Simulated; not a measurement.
# Cu12AlB3: results and run times by method

The system is a crystal of composition Cu12AlB3. A relaxation of cell and atoms at the r²SCAN level (16 atoms, 6×6×6 k mesh) finished in 5.4 min, on 2 threads of an Arm Neoverse V1. Every run below took under ten minutes.

Starting cell: 16 atoms, space group Pm-3m, edges of 5.528 Å, angles of 90°, 10.56 Å³ per atom. Relaxation of cell and atoms, run with an electronic-structure code. Further output: fields on a grid. Settings: plane waves to 500 eV with PAW; a 6×6×6 k mesh; no spin polarisation. r²SCAN took 5.4 min on 2 threads of an Arm Neoverse V1. Result: relaxed volume 10.59 Å³/atom, no gap.

Starting cell: 16 atoms, space group Pm-3m, edges of 5.511 Å, angles of 90°, 10.46 Å³ per atom. Relaxation of cell and atoms, computed with an electronic-structure code. Settings: plane waves to 420 eV with PAW; a 6×6×6 k mesh; no spin polarisation. PBEsol took 2.2 min on 2 threads of an Arm Neoverse V2. Result: relaxed volume 10.48 Å³/atom, no gap.

The r²SCAN run was launched with `dft run input.yaml --threads 2 --pin off --max-ram 5120MiB --backend cpu --events-out ev --progress --plain --runs-dir out`.

Times are wall-clock times, each measured once on a host shared with other jobs, which makes it rough. The program was a development build of December 2026, and later builds may differ in speed. The results hold for the settings shown, and need not be converged.
